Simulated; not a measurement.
# Cr3: results and run times by method

Cr3 has 3 atoms, and is taken here with a charge of +1 and with spin multiplicity 2. A run at the RPA@PBE/def2-TZVP level (135 basis functions) took 38 s, on 4 threads of an Arm Neoverse V2, building on an earlier run.

Neighbour distances: Cr–Cr 2.60 to 2.66 Å. Single points, run with an electronic-structure code. Settings: def2-TZVP (135 functions); unrestricted; no search from other starts; started from an earlier run. Each run used 4 threads of an Arm Neoverse V2.

| Method | Energy (hartree) | Correlation energy (hartree) | Wall time | Notes |
| --- | --- | --- | --- | --- |
| PBE-D4 | −3132.40400 | – | 45 s | also forces |
| revPBE-D4 | −3132.80693 | – | 34 s |  |
| r²SCAN-D4 | −3133.02054 | – | 2.5 min |  |
| HF | −3129.68663 | – | 7.0 s |  |
| LC-ωPBE | −3132.49663 | – | 15 s |  |
| PBE0-D4 | −3132.44961 | – | 20 s |  |
| r²SCAN0-D4 | −3132.93628 | – | 34 s |  |
| RPA@PBE | −3131.17885 | −1.73863 | 38 s | 15 frozen orbitals |

No ratio to PBE-D4 is drawn for the higher levels, since the runs differ in settings. ⟨S²⟩ of the unrestricted determinant reaches 8.04, against 0.75 for a pure spin state.

The RPA@PBE run was launched with `dft run in.yaml --threads 4 --pin off --events-out ev --progress --plain --max-ram 3916MiB`.

Times are wall-clock times, each measured once on a host shared with other jobs, which makes it rough. The program was a development build of December 2026, and later builds may differ in speed. The results hold for the settings shown, and need not be converged.
